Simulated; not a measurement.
# Ge2Si7H13Cl: results and run times by method

Ge2Si7H13Cl has 23 atoms, and is taken here as neutral and with spin multiplicity 1. A run at the CCSD(T)/def2-TZVPP level took 5.8 min, on one NVIDIA H100 GPU and 4 threads of an AMD EPYC 7R13 (Zen 3). Every run below took under ten minutes.

Neighbour distances include: Ge–Ge 2.45 Å, Ge–Cl 2.61 Å, Ge–Si 2.38 to 2.43 Å, Si–Si 2.36 Å. The geometry comes from a search for a transition state. Single points, computed with an electronic-structure code. Settings: def2-TZVPP. Hardware for each run: one NVIDIA H100 GPU and 4 threads of an AMD EPYC 7R13 (Zen 3).

| Method | Energy (hartree) | Dipole (D) | Wall time | Notes |
| --- | --- | --- | --- | --- |
| LDA | −6632.66406 | 1.85 | 3.9 s | also forces |
| PBE-D4 | −6646.79981 | 1.93 | 4.5 s | also forces |
| B97M-V | −6647.20894 | 2.15 | 6.6 s | also forces |
| r²SCAN-D4 | −6648.40378 | 2.09 | 4.7 s | also forces |
| B3LYP-D4 | −6648.92241 | 2.10 | 4.2 s | also forces |
| PBE0-D4 | −6647.13853 | 2.13 | 6.4 s | also forces |
| ωB97M-V | −6648.17964 | 2.31 | 8.8 s | also forces |
| B2PLYP | −6646.87316 | – | 6.2 s |  |
| MP2 | −6641.98934 | – | 5.2 s |  |
| CCSD(T) | −6642.19016 | – | 5.8 min |  |

No ratio to PBE-D4 is drawn for the higher levels, because of different settings or a GPU on a shared host.

Each time is the wall time of a single run on a host shared with other jobs, which makes it rough. Other jobs may have used the GPU too. The program was a development build of December 2026, and later builds may differ in speed. Unless noted, its times include a search for a lower state from other starts. The results hold for the settings shown, and need not be converged.
